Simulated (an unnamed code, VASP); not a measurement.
# Timings for BeY: r²SCAN

The system is a crystal of composition BeY. A run at the r²SCAN level (2 atoms, 10×10×10 k mesh) took 16 s in the unnamed code, on 1 thread of an Arm Neoverse V1, building on an earlier run.

Starting cell: 4 atoms, space group Cmmm, edges of 4.818, 4.818 and 3.426 Å, angles of 90°, 90° and 93.1°, 19.86 Å³ per atom. Relaxation of cell and atoms, computed with VASP 6.6.1. Settings: plane waves to 600 eV with PAW (Be, Y_sv); a 10×10×14 k mesh; no spin polarisation; PBE. Result: relaxed volume 19.81 Å³/atom, no gap.

Another cell: 2 atoms, space group Pm-3m, edges of 3.378 Å, angles of 90°, 19.28 Å³ per atom. Single point with forces, stress, bands on a path, DOS, Bader charges, populations and fields on a grid, computed with the unnamed code. Settings: plane waves to 500 eV with PAW; a 10×10×10 k mesh; no spin polarisation; started from an earlier run. r²SCAN took 16 s on 1 thread of an Arm Neoverse V1. Result: no gap, pressure 3.0 GPa.

The r²SCAN run was launched with `dft run input.yaml --threads 1 --pin off --max-ram 2560MiB --backend cpu --events-out ev --progress --plain --runs-dir out`.

Times are wall-clock times, each measured once on a shared host, where other jobs can slow it. The times of the unnamed code are those of a development build of December 2026. The results hold for the settings shown, and need not be converged.
